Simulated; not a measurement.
How long does CCSD(T) take for CH7NSi2?

CH7NSi2 (SMILES N=C([SiH3])[SiH3]) has 11 atoms, and is taken here as neutral and with spin multiplicity 1. A run at the CCSD(T)/def2-TZVPP level (244 basis functions) took 9.1 min, on 2 threads of an Arm Neoverse V1.

Neighbour distances: Si–C 1.90 Å, C–N 1.28 Å, Si–H 1.48 to 1.49 Å, N–H 1.03 Å. Single points, computed with an electronic-structure code. Each run used 2 threads of an Arm Neoverse V1.

Method        Basis                       Energy (hartree)  Correlation energy (hartree)  HOMO–LUMO gap (eV)  Dipole (D)  Wall time  Notes
LDA           def2-TZVPP (244 functions)  −672.87834        –                             3.09                –           1.9 s
revPBE-D4     def2-TZVPP (244 functions)  −675.93946        –                             3.24                –           3.3 s
B97M-V        def2-TZVPP (244 functions)  −675.90532        –                             3.83                –           13 s
r²SCAN-D4     def2-TZVPP (244 functions)  −675.95217        –                             3.60                1.40        7.5 s      also forces
CAM-B3LYP-D4  def2-TZVPP (244 functions)  −676.03365        –                             8.22                –           6.0 s
HSE06-D4      def2-TZVPP (244 functions)  −675.68691        –                             4.82                –           5.5 s
PBE0-D4       def2-TZVPP (244 functions)  −675.70624        –                             5.61                –           4.6 s
B2PLYP        def2-TZVPP (244 functions)  −675.73855        –                             –                   –           9.0 s      12 frozen orbitals
MP2           def2-QZVPP (464 functions)  −674.95758        −0.65852                      –                   –           38 s       12 frozen orbitals
RPA@PBE       def2-TZVPP (244 functions)  −675.32112        −1.10285                      –                   –           8.0 s      12 frozen orbitals
CCSD(T)       def2-TZVPP (244 functions)  −674.97435        −0.69787                      –                   –           9.1 min    12 frozen orbitals

With matching settings and hardware, B2PLYP/def2-TZVPP took about 4.7 times as long as LDA/def2-TZVPP, RPA@PBE/def2-TZVPP about 4.2 times and CCSD(T)/def2-TZVPP about 290 times. No ratio to LDA/def2-TZVPP is drawn for r²SCAN-D4/def2-TZVPP or MP2/def2-QZVPP, since the runs differ in settings.

The CCSD(T)/def2-TZVPP run was launched with:
    dft run in.yaml --threads 2 --pin off --events-out ev --progress --plain --max-ram 4352MiB

Times are wall-clock times, each measured once on a shared host, where other jobs can slow it. The times of the program are those of a development build of December 2026. Unless noted, its times include a search for a lower state from other starts. Results belong to these settings; their convergence is not shown here.
